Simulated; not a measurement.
# How long does CCSD(T) take for BSiH3Cl2?

BSiH3Cl2 has 7 atoms, and is taken here as neutral and with spin multiplicity 1. A run at the CCSD(T)/def2-TZVPP level (199 basis functions) needed 47 s, on 2 threads of an Intel Xeon Platinum 8488C (Sapphire Rapids). Every run below took under a minute.

Neighbour distances include: Si–Cl 2.04 Å, B–Cl 1.78 Å, B–Si 1.90 Å, Si–H 1.48 to 1.72 Å. Single points, run with an electronic-structure code. Settings: def2-TZVPP (199 functions). Each run used 2 threads of an Intel Xeon Platinum 8488C (Sapphire Rapids).

| Method | Energy (hartree) | Correlation energy (hartree) | HOMO–LUMO gap (eV) | Wall time | Notes |
| --- | --- | --- | --- | --- | --- |
| PBE-D4 | −1236.07086 | – | – | 2.0 s |  |
| r²SCAN-D4 | −1236.53082 | – | – | 3.7 s |  |
| B3LYP-D4 | −1236.69834 | – | – | 3.6 s |  |
| PBE0-D4 | −1236.17774 | – | 5.43 | 3.7 s |  |
| ωB97M-V | −1236.54746 | – | – | 8.5 s |  |
| CCSD(T) | −1235.13501 | −0.69813 | – | 47 s | 16 frozen orbitals |

On like hardware and at like settings, r²SCAN-D4 took about 1.8 times as long as PBE-D4, ωB97M-V about 4.2 times and CCSD(T) about 23 times.

The CCSD(T) run was launched with `dft run in.yaml --threads 2 --pin off --events-out ev --progress --plain --max-ram 4352MiB`.

Each time is the wall time of a single run on a host shared with other jobs, which makes it rough. The times of the program are those of a development build of December 2026. Unless noted, its times include a search for a lower state from other starts. The results hold for the settings shown, and need not be converged.
